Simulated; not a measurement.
# The cost of calculations on BSiH4Cl

BSiH4Cl (SMILES B[SiH2]Cl) has 7 atoms, and is taken here as neutral and with spin multiplicity 3, which need not be its ground state. A run at the r²SCAN-D4/def2-SVP level (70 basis functions) needed 3.9 s, on 1 thread of an Arm Neoverse V1.

Neighbour distances: Si–Cl 2.05 Å, B–Si 1.96 Å, Si–H 1.47 Å, B–H 1.17 Å. Single point, run with an electronic-structure code. Settings: def2-SVP (70 functions); unrestricted; no search from other starts. r²SCAN-D4 took 3.9 s on 1 thread of an Arm Neoverse V1. Result: energy −776.49620 hartree.

Another geometry was used too. Neighbour distances: Si–Cl 2.06 Å, B–Si 2.00 Å, Si–H 1.49 Å, B–H 1.19 to 1.20 Å. Single point with forces, computed with an electronic-structure code. Settings: def2-TZVPP (171 functions); unrestricted. BLYP-D3(BJ)-ATM took 3.6 s on 2 threads of an Arm Neoverse V2. Result: energy −776.84731 hartree, dipole 1.82 D.

The r²SCAN-D4/def2-SVP run was launched with `dft run input.yaml --threads 1 --pin off --max-ram 2610MiB --events-out events.jsonl --progress --plain --runs-dir runs`.

Times are wall-clock times, each measured once on a shared host, where other jobs can slow it. The program was a development build of December 2026, and later builds may differ in speed. Unless noted, its times include a search for a lower state from other starts. The results hold for the settings shown, and need not be converged.
